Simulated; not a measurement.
# Timings for LaAu2Ge2: PBE, r²SCAN and more

The system is a crystal of composition LaAu2Ge2. A relaxation of cell and atoms at the r²SCAN level (5 atoms, 12×12×12 k mesh) needed 3.4 min, on 2 threads of an Intel Xeon Platinum 8259CL (Cascade Lake). Every run below took under five minutes.

Starting cell: 5 atoms, space group I4/mmm, edges of 6.172 Å, angles of 137.2°, 137.2° and 62.1°, 21.42 Å³ per atom. Relaxations of cell and atoms, run with an electronic-structure code. Settings: a 12×12×12 k mesh; no spin polarisation. Each one ran with 2 threads of an Intel Xeon Platinum 8259CL (Cascade Lake).
- LDA (plane waves to 420 eV with PAW): 2.1 min; relaxed volume 19.87 Å³/atom, no gap
- PBE-D3(BJ) (plane waves to 420 eV with PAW): 2.0 min; relaxed volume 20.57 Å³/atom, no gap
- r²SCAN (plane waves to 500 eV with PAW): 3.4 min; relaxed volume 20.94 Å³/atom, no gap

No ratio to PBE-D3(BJ) is drawn for r²SCAN, since the runs differ in settings.

The r²SCAN run was launched with `dft run input.yaml --threads 2 --pin off --max-ram 5120MiB --backend cpu --events-out ev --progress --plain --runs-dir out`.

Times are wall-clock times, each measured once on a shared host, where other jobs can slow it. The times of the program are those of a development build of December 2026. The results hold for the settings shown, and need not be converged.
